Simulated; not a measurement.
CB2Si: results and run times by method

CB2Si (SMILES B1=C2[Si]B12) has 4 atoms, and is taken here as neutral and with spin multiplicity 3, which need not be its ground state. A run at the CCSD(T)/def2-TZVPP level (135 basis functions) needed 31 s, on 1 thread of an Arm Neoverse V1. Every run below took under a minute.

Neighbour distances: Si–C 1.82 Å, B–Si 2.04 Å, B–C 1.48 to 1.60 Å, B–B 1.57 Å. Single points, run with an electronic-structure code. Settings: unrestricted. Hardware for each run: 1 thread of an Arm Neoverse V1.

Method     Basis                    Energy (hartree)  Wall time  Notes
r²SCAN-D4  def2-SVP (60 functions)  −376.82874        2.4 s      no search from other starts
HF         STO-3G (24 functions)    −371.46980        0.28 s

No ratio is drawn from the two times, since the runs differ in settings.

Another geometry was used too. Neighbour distances: Si–C 1.77 Å, B–Si 2.03 Å, B–C 1.48 to 1.59 Å, B–B 1.65 Å. Single point, run with an electronic-structure code. Settings: def2-TZVPP (135 functions); unrestricted. CCSD(T) (8 frozen orbitals) took 31 s on 1 thread of an Arm Neoverse V1. Result: energy −376.42426 hartree, correlation energy −0.43530 hartree.

Another geometry was used too. Neighbour distances: Si–C 1.86 Å, B–Si 1.99 Å, B–C 1.40 to 1.59 Å, B–B 1.55 Å. Single point, run with an electronic-structure code. Settings: def2-TZVPD (154 functions); unrestricted. PBE0 took 11 s on 1 thread of an Arm Neoverse V1. Result: energy −376.85189 hartree.

The CCSD(T)/def2-TZVPP run was launched with:
    dft run input.yaml --threads 1 --pin off --max-ram 2610MiB --events-out events.jsonl --progress --plain --runs-dir runs

Each time is the wall time of a single run on a shared host, where other jobs can slow it. The times of the program are those of a development build of December 2026. Unless noted, its times include a search for a lower state from other starts. Results belong to these settings; their convergence is not shown here.
